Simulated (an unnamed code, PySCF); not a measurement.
# C4H8NP: results and run times by method

C4H8NP (SMILES CPCCC#N) has 14 atoms, and is taken here as neutral and with spin multiplicity 1. A run at the CCSD(T)/def2-SVP level (128 basis functions) needed 27 s in the unnamed code, on 2 threads of an Intel Xeon at 2.7 GHz.

Neighbour distances include: C–P 1.86 to 1.87 Å, C–N 1.16 Å, C–C 1.46 to 1.54 Å, P–H 1.43 Å. Single points, computed with the unnamed code. Each one ran with 2 threads of an Intel Xeon at 2.7 GHz.

| Method | Basis | Energy (hartree) | Correlation energy (hartree) | Wall time | Notes |
| --- | --- | --- | --- | --- | --- |
| MP2 | def2-TZVPP (309 functions) | −552.41266 | −1.01413 | 15 s | 10 frozen orbitals |
| CCSD(T) | def2-SVP (128 functions) | −551.96200 | −0.92088 | 27 s | 10 frozen orbitals |

No cost ratio is given, since the runs differ in settings.

Another geometry was used too. Neighbour distances include: C–P 1.85 to 1.87 Å, C–N 1.14 Å, C–C 1.44 to 1.53 Å, P–H 1.40 Å. TDDFT calculation with polarisability, run with PySCF 2.14.0 (with in-house routines). Settings: def2-SVPD (188 functions); density fitting; PBE0 (6 singlets and 2 triplets). Result: lowest singlet excitation 6.24 eV, HOMO–LUMO gap 7.35 eV.

Neighbour distances include: C–P 1.85 to 1.87 Å, C–N 1.14 Å, C–C 1.44 to 1.53 Å, P–H 1.40 Å. Single point, computed with the unnamed code. Settings: def2-SVP (128 functions); no search from other starts. r²SCAN-D4 took 3.3 s on 2 threads of an Intel Xeon at 2.7 GHz. Result: energy −552.90237 hartree.

The CCSD(T)/def2-SVP run was launched with `dft run input.yaml --threads 2 --pin off --max-ram 4350MiB --events-out events.jsonl --progress --plain --runs-dir runs`.

Each time is the wall time of a single run on a shared host, where other jobs can slow it. The unnamed code was a development build of December 2026, and later builds may differ in speed. Unless noted, its times include a search for a lower state from other starts. Results belong to these settings; their convergence is not shown here.
